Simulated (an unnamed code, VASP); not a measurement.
# What r²SCAN cost for CaLa2Te4

The system is a crystal of composition CaLa2Te4. A relaxation of cell and atoms at the r²SCAN+rVV10 level (7 atoms, 6×6×6 k mesh) finished in 4.0 min in the unnamed code, on 4 threads of an Arm Neoverse V2.

Starting cell: 7 atoms, space group R3m, edges of 13.339 Å, angles of 20.4°, 35.95 Å³ per atom. Relaxation of cell and atoms, computed with the unnamed code. Settings: plane waves to 500 eV with PAW; a 6×6×6 k mesh; no spin polarisation. r²SCAN+rVV10 took 4.0 min on 4 threads of an Arm Neoverse V2. Result: relaxed volume 37.51 Å³/atom, gap 0.42 eV.

The cell is the same as at the start above. Single point with forces and stress, computed with VASP 6.6.1. Settings: plane waves to 500 eV with PAW (Ca_sv, La, Te); a 6×6×6 k mesh; no spin polarisation; PBEsol. Result: gap 0.19 eV, pressure 0.0 GPa, largest force 0.019 eV/Å.

The r²SCAN+rVV10 run was launched with `dft run input.yaml --threads 4 --pin off --max-ram 4608MiB --backend cpu --events-out ev --progress --plain --runs-dir out`.

Times are wall-clock times, each measured once on a host shared with other jobs, which makes it rough. The unnamed code was a development build of December 2026, and later builds may differ in speed. Gaps are read on the k mesh, which can miss the band edges. The results hold for the settings shown, and need not be converged.
